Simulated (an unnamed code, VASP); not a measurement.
# PBEsol and r²SCAN for LaCuTe2

The system is a crystal of composition LaCuTe2. A relaxation of cell and atoms at the r²SCAN+rVV10 level (8 atoms, 6×6×2 k mesh) needed 2.2 min in the unnamed code, on 4 threads of an Arm Neoverse V1.

Starting cell: 8 atoms, space group P4/nmm, edges of 4.428, 4.428 and 11.394 Å, angles of 90°, 27.93 Å³ per atom. Relaxation of cell and atoms, run with the unnamed code. Settings: plane waves to 500 eV with PAW; a 6×6×2 k mesh; no spin polarisation. r²SCAN+rVV10 took 2.2 min on 4 threads of an Arm Neoverse V1. Result: relaxed volume 29.19 Å³/atom, no gap.

The cell is the same as at the start above. Single point with forces and stress, run with VASP 6.6.1. Settings: plane waves to 600 eV with PAW (Cu, La, Te); a 6×6×2 k mesh; no spin polarisation; PBEsol. Result: no gap, pressure 0.1 GPa, largest force 0.020 eV/Å.

The r²SCAN+rVV10 run was launched with `dft run input.yaml --threads 4 --pin off --max-ram 4608MiB --backend cpu --events-out ev --progress --plain --runs-dir out`.

Times are wall-clock times, each measured once on a host shared with other jobs, which makes it rough. The unnamed code was a development build of December 2026, and later builds may differ in speed. The results hold for the settings shown, and need not be converged.
